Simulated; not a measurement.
# What r²SCAN and PBE0 cost for C2H11B2N

C2H11B2N has 16 atoms, and is taken here as neutral and with spin multiplicity 3, which need not be its ground state. A run at the PBE0/def2-SVPD level (188 basis functions) needed 41 s, on 2 threads of an Arm Neoverse V1. Every run below took under a minute.

Neighbour distances include: B–N 1.57 Å, B–C 1.60 Å, B–B 1.96 Å, N–H 1.01 Å. Single point, run with an electronic-structure code. Settings: def2-SVPD (188 functions); unrestricted. PBE0 took 41 s on 2 threads of an Arm Neoverse V1. Result: energy −186.70151 hartree.

Another geometry was used too. Neighbour distances include: B–N 1.55 to 1.56 Å, B–C 1.61 Å, B–B 1.96 Å, N–H 1.01 Å. Single point, run with an electronic-structure code. Settings: def2-SVP (125 functions); unrestricted; no search from other starts. r²SCAN-D4 took 5.7 s on 2 threads of an Arm Neoverse V1. Result: energy −186.79729 hartree.

The PBE0/def2-SVPD run was launched with `dft run input.yaml --threads 2 --pin off --max-ram 4350MiB --events-out events.jsonl --progress --plain --runs-dir runs`.

Each time is the wall time of a single run on a host shared with other jobs, which makes it rough. The times of the program are those of a development build of December 2026. Unless noted, its times include a search for a lower state from other starts. The results hold for the settings shown, and need not be converged.
